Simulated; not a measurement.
# What HF and r²SCAN cost for CH2NaOZn

CH2NaOZn (SMILES [NaH-][O+]=[CH][Zn]) has 6 atoms, and is taken here as neutral and with spin multiplicity 2. A run at the r²SCAN-D4/def2-SVP level (84 basis functions) needed 4.2 s, on 2 threads of an Arm Neoverse V2. Every run below took under a minute.

Neighbour distances include: Zn–C 2.12 Å, Na–O 2.05 Å, C–O 1.23 Å, Na–H 1.61 Å. Single points, run with an electronic-structure code. Settings: unrestricted. Each run used 2 threads of an Arm Neoverse V2.

| Method | Basis | Energy (hartree) | Wall time | Notes |
| --- | --- | --- | --- | --- |
| r²SCAN-D4 | def2-SVP (84 functions) | −2055.58101 | 4.2 s | no search from other starts |
| HF | STO-3G (39 functions) | −2029.55231 | 12 s |  |

No ratio is drawn from the two times, since the runs differ in settings. ⟨S²⟩ of the unrestricted determinant reaches 2.14, against 0.75 for a pure spin state.

The r²SCAN-D4/def2-SVP run was launched with `dft run input.yaml --threads 2 --pin off --max-ram 4350MiB --events-out events.jsonl --progress --plain --runs-dir runs`.

Times are wall-clock times, each measured once on a host shared with other jobs, which makes it rough. The times of the program are those of a development build of December 2026. Unless noted, its times include a search for a lower state from other starts. Results belong to these settings; their convergence is not shown here.
